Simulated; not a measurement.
SiH5Br at 2 levels of theory: results, times and hardware

SiH5Br has 7 atoms, and is taken here as neutral and with spin multiplicity 1. A geometry optimisation at the PBE0-D4/def2-SVP level (75 basis functions) finished in 39 s, on 1 thread of an Arm Neoverse V1.

Neighbour distances at the start: Si–Br 2.28 Å, Si–H 1.49 Å, H–H 0.72 Å. No bond of normal length joins SiH3Br and H2, which come within 1.80 Å. Geometry optimisation, run with an electronic-structure code. Settings: def2-SVP (75 functions). PBE0-D4 took 39 s on 1 thread of an Arm Neoverse V1. Result: energy −2865.82230 hartree, dipole 1.42 D.

Neighbour distances at the start: Si–Br 2.29 Å, Si–H 1.50 Å, H–H 0.72 Å. No bond of normal length joins SiH3Br and H2, which come within 1.80 Å. Geometry optimisation, computed with an electronic-structure code. Settings: def2-SVP (75 functions). PBE took 23 s on 1 thread of an Intel Xeon Platinum 8488C (Sapphire Rapids). Result: energy −2865.69183 hartree, dipole 1.30 D.

The PBE0-D4 run was launched with:
    dft run input.yaml --threads 1 --pin off --max-ram 2048MiB --backend cpu --events-out ev --progress --plain --runs-dir out

Times are wall-clock times, each measured once on a shared host, where other jobs can slow it. The program was a development build of December 2026, and later builds may differ in speed. Unless noted, its times include a search for a lower state from other starts. Results belong to these settings; their convergence is not shown here.
